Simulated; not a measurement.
# What HF and r²SCAN cost for C4H8Cl

C4H8Cl (SMILES [CH2]C(C)(C)Cl) has 13 atoms, and is taken here as neutral and with spin multiplicity 2. A run at the r²SCAN-D4/def2-SVP level (114 basis functions) took 12 s, on 2 threads of an Intel Xeon at 2.5 GHz (Skylake/Cascade Lake). Every run below took under a minute.

Neighbour distances: C–Cl 1.95 Å, C–C 1.43 to 1.52 Å, C–H 1.07 to 1.09 Å. Single points, computed with an electronic-structure code. Settings: unrestricted. Each run used 2 threads of an Intel Xeon at 2.5 GHz (Skylake/Cascade Lake).
- r²SCAN-D4 (def2-SVP, 114 functions; no search from other starts): 12 s; energy −617.00384 hartree
- HF (STO-3G, 37 functions): 1.9 s; energy −608.81913 hartree

No ratio is drawn from the two times, since the runs differ in settings.

The r²SCAN-D4/def2-SVP run was launched with `dft run input.yaml --threads 2 --pin off --max-ram 4350MiB --events-out events.jsonl --progress --plain --runs-dir runs`.

Each time is the wall time of a single run on a shared host, where other jobs can slow it. The program was a development build of December 2026, and later builds may differ in speed. Unless noted, its times include a search for a lower state from other starts. The results hold for the settings shown, and need not be converged.
